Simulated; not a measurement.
# C4H4Li: results and run times by method

C4H4Li (SMILES [Li][C]1=C([CH2])C1) has 9 atoms, and is taken here as neutral and with spin multiplicity 2. A run at the r²SCAN-D4/def2-SVP level (85 basis functions) needed 2.4 s, on 2 threads of an Intel Xeon at 2.7 GHz. Every run below took under ten seconds.

Neighbour distances: C–C 1.34 to 1.52 Å, Li–C 1.86 Å, C–H 1.08 to 1.09 Å. Single points, run with an electronic-structure code. Settings: unrestricted. Each one ran with 2 threads of an Intel Xeon at 2.7 GHz.
- r²SCAN-D4 (def2-SVP, 85 functions; no search from other starts): 2.4 s; energy −161.99961 hartree
- HF (STO-3G, 29 functions): 0.21 s; energy −159.12855 hartree

No ratio is drawn from the two times, since the runs differ in settings. ⟨S²⟩ of the unrestricted determinant reaches 1.03, against 0.75 for a pure spin state.

The r²SCAN-D4/def2-SVP run was launched with `dft run input.yaml --threads 2 --pin off --max-ram 4350MiB --events-out events.jsonl --progress --plain --runs-dir runs`.

Each time is the wall time of a single run on a host shared with other jobs, which makes it rough. The times of the program are those of a development build of December 2026. Unless noted, its times include a search for a lower state from other starts. Results belong to these settings; their convergence is not shown here.
